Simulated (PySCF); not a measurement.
# The cost of calculations on GaSiH3OI2

GaSiH3OI2 has 8 atoms, and is taken here as neutral and with spin multiplicity 1. A run at the CCSD(T)/def2-SVP level (131 basis functions) needed 7.2 min in PySCF, on 2 threads of an Arm Neoverse V2.

Neighbour distances: Ga–I 2.46 Å, Ga–O 1.76 Å, Si–O 1.64 Å, Si–H 1.48 to 1.49 Å. Single points, run with PySCF 2.14.0. Settings: density fitting; core potential. Each run used 2 threads of an Arm Neoverse V2.

| Method | Basis | Energy (hartree) | Correlation energy (hartree) | HOMO–LUMO gap (eV) | Dipole (D) | Wall time | Notes |
| --- | --- | --- | --- | --- | --- | --- | --- |
| PBE-D4 | def2-TZVPP (263 functions) | −2886.47118 | – | 3.82 | 0.37 | 52 s |  |
| SVWN5 | def2-TZVPP (263 functions) | −2881.48183 | – | 3.69 | 0.37 | 38 s |  |
| r²SCAN-D4 | def2-TZVPP (263 functions) | −2887.17949 | – | 4.35 | 0.36 | 99 s |  |
| B3LYP-D4 | def2-TZVPP (263 functions) | −2887.29476 | – | 5.25 | 0.39 | 56 s |  |
| PBE0-D4 | def2-TZVPP (263 functions) | −2886.59394 | – | 5.79 | 0.38 | 56 s |  |
| ωB97M-V | def2-TZVPP (263 functions) | −2886.83267 | – | 9.70 | 0.37 | 3.2 min |  |
| B2PLYP | def2-TZVPP (263 functions) | −2886.15272 | – | – | – | 60 s | 23 frozen orbitals |
| MP2 | def2-TZVPP (263 functions) | −2883.92340 | −1.56395 | – | – | 23 s | 23 frozen orbitals |
| CCSD(T) | def2-SVP (131 functions) | −2882.65481 | −0.76718 | – | – | 7.2 min | 23 frozen orbitals |

With matching settings and hardware, ωB97M-V/def2-TZVPP took about 3.7 times as long as PBE-D4/def2-TZVPP, B2PLYP/def2-TZVPP about 1.1 times and MP2/def2-TZVPP about 0.45 times. A ratio under one can come from fewer iterations or a quieter host. No ratio to PBE-D4/def2-TZVPP is drawn for CCSD(T)/def2-SVP, since the runs differ in settings.

The CCSD(T)/def2-SVP run was launched with `python input.py`.

Times are wall-clock times, each measured once on a host shared with other jobs, which makes it rough. Results belong to these settings; their convergence is not shown here.
